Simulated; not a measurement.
SnSi2C3: results and run times by method

The system is a crystal of composition SnSi2C3. A relaxation of cell and atoms at the r²SCAN level (12 atoms, 6×6×6 k mesh) took 6.7 min, on 2 threads of an Arm Neoverse N1.

Starting cell: 12 atoms, space group Cmc2_1, edges of 5.311, 5.609 and 5.609 Å, angles of 120°, 90° and 90°, 12.06 Å³ per atom. Relaxation of cell and atoms, run with an electronic-structure code. Settings: plane waves to 500 eV with PAW; a 6×6×6 k mesh; no spin polarisation. r²SCAN took 6.7 min on 2 threads of an Arm Neoverse N1. Result: relaxed volume 11.94 Å³/atom, gap 2.83 eV.

Starting cell: 12 atoms, space group Cmc2_1, edges of 5.343, 5.643 and 5.643 Å, angles of 120°, 90° and 90°, 12.28 Å³ per atom. Relaxation of cell and atoms, computed with an electronic-structure code. Settings: plane waves to 420 eV with PAW; a 6×6×6 k mesh; no spin polarisation. PBE took 3.3 min on 2 threads of an Intel Xeon Platinum 8259CL (Cascade Lake). Result: relaxed volume 12.15 Å³/atom, gap 2.41 eV.

The r²SCAN run was launched with:
    dft run input.yaml --threads 2 --pin off --max-ram 5120MiB --backend cpu --events-out ev --progress --plain --runs-dir out

Each time is the wall time of a single run on a host shared with other jobs, which makes it rough. The times of the program are those of a development build of December 2026. Gaps are read on the k mesh, which can miss the band edges. The results hold for the settings shown, and need not be converged.
